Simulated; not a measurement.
Timings for Rb4SiO4: PBE, HSE06 and more

The system is a periodic cell of composition Rb4SiO4. A run at the HSE06 level (18 atoms, 4×4×2 k mesh) finished in 4.5 min, on one NVIDIA H100 GPU and 2 threads of an AMD EPYC 7R13 (Zen 3).

Cell: 18 atoms, edges of 6.740, 6.885 and 9.265 Å, angles of 82.3°, 74° and 60.9°, 20.05 Å³ per atom. Single points with forces, stress and bands on a path, computed with an electronic-structure code. Settings: no spin polarisation. Each run used one NVIDIA H100 GPU and 2 threads of an AMD EPYC 7R13 (Zen 3).

Method  Basis        k mesh  Gap (eV)  Pressure (GPa)  Largest force (eV/Å)  Wall time
PBE     PAW, 420 eV  4×4×4   2.71      2.3             0.459                 31 s
r²SCAN  PAW, 500 eV  4×4×4   3.23      0.0             0.004                 35 s
HSE06   PAW, 420 eV  4×4×2   4.15      0.3             0.083                 4.5 min
PBE0    PAW, 420 eV  4×4×2   4.90      0.2             0.087                 3.3 min

No ratio to PBE is drawn for r²SCAN, HSE06 or PBE0, since the runs differ in settings.

Starting cell: 18 atoms, edges of 6.837, 7.002 and 9.397 Å, angles of 82.1°, 73.6° and 61°, 20.96 Å³ per atom. Relaxation of cell and atoms, computed with an electronic-structure code. Settings: plane waves to 500 eV with PAW; a 4×4×4 k mesh; no spin polarisation. r²SCAN took 2.4 min on one NVIDIA H100 GPU and 2 threads of an AMD EPYC 7R13 (Zen 3). Result: relaxed volume 20.05 Å³/atom, gap 3.23 eV.

Each time is the wall time of a single run on a host shared with other jobs, which makes it rough. Other jobs may have used the GPU too. The times of the program are those of a development build of December 2026. Gaps are read on the k mesh, which can miss the band edges. Results belong to these settings; their convergence is not shown here.
